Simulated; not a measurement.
# The cost of calculations on CH7ISi2

CH7ISi2 (SMILES [SiH3][SiH2]CI) has 11 atoms, and is taken here as neutral and with spin multiplicity 1. A run at the CCSD(T)/def2-TZVPP level (263 basis functions) needed 2.6 min, on 4 threads of an AMD EPYC 7B13 (Zen 3). Every run below took under five minutes.

Neighbour distances include: C–I 2.14 Å, Si–Si 2.35 Å, Si–C 1.88 Å, Si–H 1.49 Å. Single points, computed with an electronic-structure code. Settings: core potential. Each run used 4 threads of an AMD EPYC 7B13 (Zen 3).

| Method | Basis | Energy (hartree) | Correlation energy (hartree) | HOMO–LUMO gap (eV) | Dipole (D) | Wall time | Notes |
| --- | --- | --- | --- | --- | --- | --- | --- |
| BLYP-D4 | def2-TZVPP (263 functions) | −918.96209 | – | 3.89 | – | 1.9 s |  |
| revPBE-D4 | def2-TZVPP (263 functions) | −918.97135 | – | 3.96 | – | 1.9 s |  |
| B97M-V | def2-TZVPP (263 functions) | −918.87663 | – | 4.40 | – | 7.5 s |  |
| r²SCAN-D4 | def2-TZVPP (263 functions) | −919.07514 | – | 4.37 | 1.38 | 3.9 s | also forces |
| HSE06-D4 | def2-TZVPP (263 functions) | −918.74391 | – | 5.13 | – | 3.4 s |  |
| PBE0-D4 | def2-TZVPP (263 functions) | −918.76231 | – | 5.89 | – | 3.1 s |  |
| ωB97X-V | def2-TZVPP (263 functions) | −918.92523 | – | 10.19 | – | 7.0 s |  |
| PBE-QIDH | def2-TZVPP (263 functions) | −918.42578 | – | – | – | 5.5 s | 15 frozen orbitals |
| MP2 | def2-QZVPP (489 functions) | −917.65227 | −1.13001 | – | – | 19 s | 15 frozen orbitals |
| RPA@PBE | def2-TZVPP (263 functions) | −917.87847 | −1.43236 | – | – | 4.8 s | 15 frozen orbitals |
| CCSD(T) | def2-TZVPP (263 functions) | −917.48348 | −0.98235 | – | – | 2.6 min | 15 frozen orbitals |

On like hardware and at like settings, PBE-QIDH/def2-TZVPP took about 3.0 times as long as BLYP-D4/def2-TZVPP, RPA@PBE/def2-TZVPP about 2.6 times and CCSD(T)/def2-TZVPP about 85 times. No ratio to BLYP-D4/def2-TZVPP is drawn for r²SCAN-D4/def2-TZVPP or MP2/def2-QZVPP, since the runs differ in settings.

The CCSD(T)/def2-TZVPP run was launched with `dft run in.yaml --threads 4 --pin off --events-out ev --progress --plain --max-ram 10444MiB`.

Times are wall-clock times, each measured once on a host shared with other jobs, which makes it rough. The program was a development build of December 2026, and later builds may differ in speed. Unless noted, its times include a search for a lower state from other starts. The results hold for the settings shown, and need not be converged.
